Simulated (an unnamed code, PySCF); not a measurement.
# C7H16O: results and run times by method

C7H16O (SMILES CCCCOC(C)C) has 24 atoms, and is taken here as neutral and with spin multiplicity 1.

Neighbour distances: C–O 1.41 to 1.42 Å, C–C 1.52 to 1.53 Å, C–H 1.09 to 1.10 Å. Single points, run with the unnamed code. Hardware for each run: 4 threads of an Intel Xeon Platinum 8259CL (Cascade Lake).

| Method | Basis | Energy (hartree) | Wall time | Notes |
| --- | --- | --- | --- | --- |
| r²SCAN-D4 | def2-SVP (192 functions) | −351.12709 | 3.3 s | no search from other starts |
| HF | STO-3G (56 functions) | −345.03850 | 0.55 s |  |

No cost ratio is given, since the runs differ in settings.

Another geometry was used too. Neighbour distances: C–O 1.40 to 1.41 Å, C–C 1.52 Å, C–H 1.10 to 1.11 Å. NMR calculation, computed with PySCF 2.14.0 (with in-house routines). Settings: pcSseg-1 (216 functions); density fitting; continuum solvent, water; PBE0. Result: mean C shielding 148.8 ppm, mean H shielding 29.69 ppm, HOMO–LUMO gap 8.70 eV.

The r²SCAN-D4/def2-SVP run was launched with `dft run input.yaml --threads 4 --pin off --max-ram 8700MiB --events-out events.jsonl --progress --plain --runs-dir runs`.

Each time is the wall time of a single run on a host shared with other jobs, which makes it rough. The times of the unnamed code are those of a development build of December 2026. Unless noted, its times include a search for a lower state from other starts. Results belong to these settings; their convergence is not shown here.
